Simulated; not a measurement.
# The cost of calculations on C18H14O6S3

C18H14O6S3 (SMILES c1sc(-c2sc(-c3scc4c3OCCO4)c3c2OCCO3)c2c1OCCO2) has 41 atoms, and is taken here as neutral and with spin multiplicity 3, which need not be its ground state. A run at the PBE0-D4/def2-TZVP level (939 basis functions) finished in 14 s, on one NVIDIA H100 GPU and 2 threads of an AMD EPYC 7R13 (Zen 3).

Neighbour distances: C–S 1.73 to 1.75 Å, C–O 1.36 to 1.43 Å, C–C 1.38 to 1.52 Å, C–H 1.09 to 1.11 Å. Single points, run with an electronic-structure code. Settings: def2-TZVP (939 functions); unrestricted; no search from other starts; density fitting. Each one ran with one NVIDIA H100 GPU and 2 threads of an AMD EPYC 7R13 (Zen 3).

| Method | Energy (hartree) | Wall time | Notes |
| --- | --- | --- | --- |
| PBE-D4 | −2338.82434 | 13 s | started from an earlier run |
| PBE0-D4 | −2338.94010 | 14 s |  |

No ratio is drawn from the two times, since the runs differ in settings.

The PBE0-D4 run was launched with `dft run in.yaml --threads 2 --pin off --events-out ev --progress --plain --max-ram 32768MiB --backend cuda --devices 0, --max-vram 18GiB`.

Each time is the wall time of a single run on a host shared with other jobs, which makes it rough. Other jobs may have used the GPU too. The program was a development build of December 2026, and later builds may differ in speed. Results belong to these settings; their convergence is not shown here.
